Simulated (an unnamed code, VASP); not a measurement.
# Li3Co at 2 levels of theory: results, times and hardware

The system is a crystal of composition Li3Co. A run at the r²SCAN level (16 atoms, 8×8×4 k mesh) finished in 96 min in VASP, with 1 MPI rank on an AMD EPYC (Zen 5).

Cell: 16 atoms, space group P6_3/mmc, edges of 5.019, 5.019 and 8.246 Å, angles of 90°, 90° and 60°, 11.24 Å³ per atom. Single point with forces, stress and fields on a grid, run with VASP 6.6.1. Settings: plane waves to 830 eV with PAW (Co, Li_sv); an 8×8×4 k mesh; no spin polarisation. r²SCAN took 96 min with 1 MPI rank on an AMD EPYC (Zen 5). Result: no gap, pressure 7.7 GPa, largest force 0.533 eV/Å.

The forces show that the atoms are well away from equilibrium. The time of r²SCAN includes a first step with PBE, which took 21 min.

Another cell: 8 atoms, space group P6_3/mmc, edges of 5.590, 5.590 and 4.804 Å, angles of 90°, 90° and 120°, 16.25 Å³ per atom. Single point with forces, stress and populations, run with the unnamed code. Settings: plane waves to 420 eV with PAW; a 6×6×4 k mesh; spin-polarised; PBE. Result: no gap, pressure −0.8 GPa, largest force 1.578 eV/Å, net moment 2.39 μB.

The forces show that the atoms are well away from equilibrium.

Each step of the r²SCAN run was launched with `mpirun -np 1 vasp_std > vasp.out`.

Times are wall-clock times, each measured once on a host shared with other jobs, which makes it rough. The results hold for the settings shown, and need not be converged.
